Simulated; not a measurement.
# The cost of calculations on Si2N2H5

Si2N2H5 (SMILES [NH][SiH]=N[SiH3]) has 9 atoms, and is taken here as neutral and with spin multiplicity 2. A run at the r²SCAN-D4/def2-SVP level (89 basis functions) took 3.6 s, on 2 threads of an Arm Neoverse V1. Every run below took under ten seconds.

Neighbour distances: Si–N 1.64 to 1.69 Å, Si–H 1.45 to 1.47 Å, N–H 1.01 Å. Single points, run with an electronic-structure code. Settings: unrestricted. Hardware for each run: 2 threads of an Arm Neoverse V1.
- r²SCAN-D4 (def2-SVP, 89 functions; no search from other starts): 3.6 s; energy −691.04964 hartree
- HF (STO-3G, 33 functions): 0.38 s; energy −681.51718 hartree

No cost ratio is given, since the runs differ in settings. ⟨S²⟩ of the unrestricted determinant reaches 1.23, against 0.75 for a pure spin state.

The r²SCAN-D4/def2-SVP run was launched with `dft run input.yaml --threads 2 --pin off --max-ram 4350MiB --events-out events.jsonl --progress --plain --runs-dir runs`.

Times are wall-clock times, each measured once on a shared host, where other jobs can slow it. The times of the program are those of a development build of December 2026. Unless noted, its times include a search for a lower state from other starts. The results hold for the settings shown, and need not be converged.
